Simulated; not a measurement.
CH5ClGe at 3 levels of theory: results, times and hardware

CH5ClGe has 8 atoms, and is taken here with a charge of +1 and with spin multiplicity 2. A run at the PBE0-D4/def2-TZVP level (146 basis functions) took 24 s, on 4 threads of an Intel Xeon at 2.5 GHz, building on an earlier run. Every run below took under a minute.

Neighbour distances: Ge–Cl 2.18 Å, Ge–C 1.95 Å, Ge–H 1.54 Å, C–H 1.09 Å. Single points, computed with an electronic-structure code. Settings: def2-TZVP (146 functions); unrestricted; no search from other starts; started from an earlier run. Each run used 4 threads of an Intel Xeon at 2.5 GHz.

Method     Energy (hartree)  Wall time
PBE-D4     −2577.44690       13 s
r²SCAN-D4  −2577.93967       25 s
PBE0-D4    −2577.53803       24 s

No ratio to PBE-D4 is drawn for r²SCAN-D4 or PBE0-D4, because of a start from an earlier run.

The PBE0-D4 run was launched with:
    dft run in.yaml --threads 4 --pin off --events-out ev --progress --plain --max-ram 3916MiB

Times are wall-clock times, each measured once on a host shared with other jobs, which makes it rough. The program was a development build of December 2026, and later builds may differ in speed. Results belong to these settings; their convergence is not shown here.
